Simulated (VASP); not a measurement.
# The cost of calculations on Pt3S6

The system is a slab of composition Pt3S6. A run at the r²SCAN+rVV10 level (9 atoms, 6×6×1 k mesh) finished in 25 min in VASP, with 1 MPI rank on an AMD EPYC (Zen 5).

Cell: 9 atoms, edges of 6.254, 6.254 and 20.660 Å, angles of 90°, 90° and 120°. Single points with forces and stress, run with VASP 6.6.1. Settings: a 6×6×1 k mesh; no spin polarisation.

| Method | Basis | Gap (eV) | Largest force (eV/Å) | Wall time | Hardware | Notes |
| --- | --- | --- | --- | --- | --- | --- |
| PBE | PAW (Pt, S), 400 eV | 1.75 | 0.090 | 4.7 min | 1 MPI rank, Intel Xeon (Emerald Rapids) | also fields on a grid |
| r²SCAN+rVV10 | PAW (Pt, S), 440 eV | 1.95 | 0.048 | 25 min | 1 MPI rank, AMD EPYC (Zen 5) |  |

No cost ratio is given, since the runs differ in hardware and settings. The time of r²SCAN+rVV10 includes a first step with PBE, which took 4.1 min.

Each step of the r²SCAN+rVV10 run was launched with `mpirun -np 1 vasp_std > vasp.out`.

Times are wall-clock times, each measured once on a shared host, where other jobs can slow it. Gaps lie between the cell's highest filled and lowest empty level on the k mesh. The results hold for the settings shown, and need not be converged.
